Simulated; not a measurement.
# Au4H4 at 3 levels of theory: results, times and hardware

Au4H4 has 8 atoms, and is taken here with a charge of −1 and with spin multiplicity 2. A run at the PBE0-D4/def2-TZVPD level (208 basis functions) needed 13 s, on 4 threads of an Arm Neoverse V1, building on an earlier run. Every run below took under a minute.

Neighbour distances: Au–Au 2.71 Å, Au–H 1.79 to 1.80 Å. Single points, run with an electronic-structure code. Settings: def2-TZVPD (208 functions); unrestricted; no search from other starts; core potential; started from an earlier run. Each run used 4 threads of an Arm Neoverse V1.

| Method | Energy (hartree) | Wall time |
| --- | --- | --- |
| PBE-D4 | −545.69586 | 7.0 s |
| r²SCAN-D4 | −545.76562 | 18 s |
| PBE0-D4 | −545.49630 | 13 s |

No ratio to PBE-D4 is drawn for r²SCAN-D4 or PBE0-D4, because of a start from an earlier run. The highest filled level lies above zero in at least one run, where the extra charge is then held only by the finite basis.

The PBE0-D4 run was launched with `dft run in.yaml --threads 4 --pin off --events-out ev --progress --plain --max-ram 3916MiB`.

Each time is the wall time of a single run on a shared host, where other jobs can slow it. The times of the program are those of a development build of December 2026. The results hold for the settings shown, and need not be converged.
